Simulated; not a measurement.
# CPSi at 12 levels of theory: results, times and hardware

CPSi has 3 atoms, and is taken here with a charge of +1 and with spin multiplicity 1. A run at the CCSDT(Q)/cc-pVTZ level (98 basis functions) finished in 1.7 min, on one NVIDIA H100 GPU and 2 threads of an AMD EPYC 7R13 (Zen 3). Every run below took under five minutes.

Neighbour distances: C–P 1.58 Å, Si–C 1.75 Å. Single points, run with an electronic-structure code. Settings: unrestricted.

| Method | Basis | Energy (hartree) | Correlation energy (hartree) | Wall time | Hardware | Notes |
| --- | --- | --- | --- | --- | --- | --- |
| BLYP | cc-pVDZ (50 functions) | −668.57649 | – | 2.7 s | 1 thread, AMD EPYC |  |
| PBE | cc-pVDZ (50 functions) | −668.21753 | – | 3.0 s | 1 thread, AMD EPYC |  |
| r²SCAN | cc-pVDZ (50 functions) | −668.48310 | – | 6.5 s | 1 thread, AMD EPYC |  |
| HF | cc-pVDZ (50 functions) | −667.19286 | – | 11 s | 1 thread, AMD EPYC |  |
| B3LYP | cc-pVDZ (50 functions) | −668.60567 | – | 4.1 s | 1 thread, AMD EPYC |  |
| PBE0 | cc-pVDZ (50 functions) | −668.26364 | – | 4.3 s | 1 thread, AMD EPYC |  |
| ωB97M-V | cc-pVDZ (50 functions) | −668.53234 | – | 10 s | 1 thread, AMD EPYC |  |
| B2PLYP | cc-pVDZ (50 functions) | −668.28720 | – | 13 s | 1 thread, AMD EPYC | 11 frozen orbitals |
| MP2 | cc-pVDZ (50 functions) | −667.47125 | −0.27839 | 12 s | 1 thread, AMD EPYC | no frozen orbitals |
| RPA@PBE | cc-pVDZ (50 functions) | −667.65466 | −0.49255 | 4.3 s | 1 thread, AMD EPYC | 11 frozen orbitals |
| CCSD(T) | def2-SVPD (68 functions) | −667.30248 | −0.34048 | 52 s | 1 thread, AMD EPYC | 11 frozen orbitals |
| CCSDT(Q) | cc-pVTZ (98 functions) | −667.62209 | −0.39634 | 1.7 min | 1 × NVIDIA H100 + 2 threads, AMD EPYC 7R13 (Zen 3) | 11 frozen orbitals |

No ratio to PBE/cc-pVDZ is drawn for the higher levels, because of different hardware or settings or searches for a lower state. ⟨S²⟩ of the unrestricted determinant reaches 0.56, against 0.00 for a pure spin state. The T1 diagnostic reaches 0.093, so coupled cluster is less dependable here than usual. A busy host probably lengthened the run of HF/cc-pVDZ.

The CCSDT(Q)/cc-pVTZ run was launched with `dft run in.yaml --threads 2 --pin off --events-out ev --progress --plain --max-ram 24576MiB --backend cuda --devices 0, --max-vram 18GiB`.

Each time is the wall time of a single run on a host shared with other jobs, which makes it rough. Other jobs may have used the GPU too. The times of the program are those of a development build of December 2026. Unless noted, its times include a search for a lower state from other starts. The results hold for the settings shown, and need not be converged.
